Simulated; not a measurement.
# W23CuS48: results and run times by method

The system is a supercell of composition W23CuS48. A run at the HSE06 level (72 atoms, 1×1×1 shifted k mesh) needed 1.9 min, on one NVIDIA H100 GPU and 4 threads of an AMD EPYC 7R13 (Zen 3), building on an earlier run. Every run below took under five minutes.

Cell: 72 atoms, edges of 10.833, 10.833 and 12.165 Å, angles of 90°, 90° and 120°, 17.17 Å³ per atom. Single points with forces, computed with an electronic-structure code. Settings: spin-polarised; total moment held. Each one ran with one NVIDIA H100 GPU and 4 threads of an AMD EPYC 7R13 (Zen 3).

| Method | Basis | k mesh | Gap (eV) | Largest force (eV/Å) | Net moment (μB) | Wall time | Notes |
| --- | --- | --- | --- | --- | --- | --- | --- |
| PBE | PAW (an earlier set), 420 eV | 2×2×2 shifted | 0.08 | 0.116 | 3.00 | 29 s | started from an earlier run; also populations, field gradients and analysis of states |
| r²SCAN | PAW (an earlier set), 500 eV | 2×2×2 shifted | 0.21 | 0.302 | 3.00 | 28 s |  |
| HSE06 | PAW (an earlier set), 420 eV | 1×1×1 shifted | – | 0.547 | – | 1.9 min | started from an earlier run; also populations, field gradients and analysis of states |

No ratio to PBE is drawn for r²SCAN or HSE06, since the runs differ in settings. At one k point in this cell, the results of HSE06 may be off.

Times are wall-clock times, each measured once on a host shared with other jobs, which makes it rough. Other jobs may have used the GPU too. The program was a development build of December 2026, and later builds may differ in speed. With spin, its times can include a search for a lower state. Gaps lie between the cell's highest filled and lowest empty level on the k mesh. Results belong to these settings; their convergence is not shown here.
